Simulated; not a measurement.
# MgSi15C16H at 4 levels of theory: results, times and hardware

The system is a supercell of composition MgSi15C16H. A run at the HSE06 level (33 atoms, 1×1×1 shifted k mesh) needed 32 s, on 8 threads of an Arm Neoverse V2, building on an earlier run. Every run below took under a minute.

Cell: 33 atoms, edges of 6.188, 6.188 and 10.129 Å, angles of 90°, 90° and 120°, 10.18 Å³ per atom. Single points with forces, run with an electronic-structure code. Settings: a 1×1×1 shifted k mesh; spin-polarised; total moment held. Each run used 8 threads of an Arm Neoverse V2.

| Method | Basis | Gap (eV) | Largest force (eV/Å) | Net moment (μB) | Wall time | Notes |
| --- | --- | --- | --- | --- | --- | --- |
| LDA | PAW (an earlier set), 420 eV | 0.35 | 0.214 | 1.00 | 3.1 s |  |
| PBE | PAW (an earlier set), 550 eV | 0.47 | 0.036 | 1.00 | 4.6 s |  |
| r²SCAN | PAW (an earlier set), 500 eV | 0.70 | 0.411 | 1.00 | 7.2 s |  |
| HSE06 | PAW (an earlier set), 420 eV | – | 0.376 | – | 32 s | started from an earlier run; also populations, field gradients and analysis of states |

No ratio to PBE is drawn for r²SCAN or HSE06, since the runs differ in settings. At one k point in this cell, the results of HSE06 may be off.

The HSE06 run was launched with `dft run input.yaml --threads 8 --pin off --max-ram 19783MiB --backend cpu --events-out ev --progress --plain --runs-dir out`.

Each time is the wall time of a single run on a shared host, where other jobs can slow it. The program was a development build of December 2026, and later builds may differ in speed. With spin, its times can include a search for a lower state. Gaps lie between the cell's highest filled and lowest empty level on the k mesh. The 1×1×1 mesh is coarse, and a denser one would cost more. Results belong to these settings; their convergence is not shown here.
